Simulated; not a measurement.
# What LDA and CCSD(T) cost for C2H8FGaSi

C2H8FGaSi (SMILES C[SiH]([GaH2])CF) has 13 atoms, and is taken here as neutral and with spin multiplicity 1. A run at the CCSD(T)/def2-SVP level (132 basis functions) took 15 s, on 4 threads of an Arm Neoverse V1. Every run below took under a minute.

Neighbour distances include: Ga–Si 2.41 Å, Si–C 1.88 to 1.92 Å, C–F 1.43 Å, Ga–H 1.57 Å. Single points, computed with an electronic-structure code. Hardware for each run: 4 threads of an Arm Neoverse V1.

| Method | Basis | Energy (hartree) | Correlation energy (hartree) | HOMO–LUMO gap (eV) | Dipole (D) | Wall time | Notes |
| --- | --- | --- | --- | --- | --- | --- | --- |
| LDA | def2-TZVPP (295 functions) | −2389.67882 | – | 3.71 | – | 1.9 s |  |
| BLYP-D4 | def2-TZVPP (295 functions) | −2395.31100 | – | 3.85 | – | 3.0 s |  |
| B97M-V | def2-TZVPP (295 functions) | −2394.81214 | – | 4.26 | – | 14 s |  |
| r²SCAN-D4 | def2-TZVPP (295 functions) | −2395.15810 | – | 4.39 | 2.40 | 7.0 s | also forces |
| HSE06-D4 | def2-TZVPP (295 functions) | −2394.70430 | – | 5.01 | – | 5.5 s |  |
| LC-ωPBE | def2-TZVPP (295 functions) | −2394.84492 | – | 10.42 | – | 4.1 s |  |
| PBE0-D4 | def2-TZVPP (295 functions) | −2394.72161 | – | 5.77 | – | 4.9 s |  |
| PBE-QIDH | def2-TZVPP (295 functions) | −2394.26640 | – | – | – | 9.0 s | 17 frozen orbitals |
| MP2 | def2-TZVPP (295 functions) | −2393.03707 | −0.95725 | – | – | 5.5 s | 17 frozen orbitals |
| RPA@PBE | def2-TZVPP (295 functions) | −2393.58692 | −1.58800 | – | – | 8.0 s | 17 frozen orbitals |
| CCSD(T) | def2-SVP (132 functions) | −2392.37366 | −0.85748 | – | – | 15 s | 17 frozen orbitals |

On like hardware and at like settings, PBE-QIDH/def2-TZVPP took about 4.7 times as long as LDA/def2-TZVPP, MP2/def2-TZVPP about 2.9 times and RPA@PBE/def2-TZVPP about 4.2 times. No ratio to LDA/def2-TZVPP is drawn for r²SCAN-D4/def2-TZVPP or CCSD(T)/def2-SVP, since the runs differ in settings.

The CCSD(T)/def2-SVP run was launched with `dft run in.yaml --threads 4 --pin off --events-out ev --progress --plain --max-ram 10444MiB`.

Times are wall-clock times, each measured once on a shared host, where other jobs can slow it. The times of the program are those of a development build of December 2026. Unless noted, its times include a search for a lower state from other starts. The results hold for the settings shown, and need not be converged.
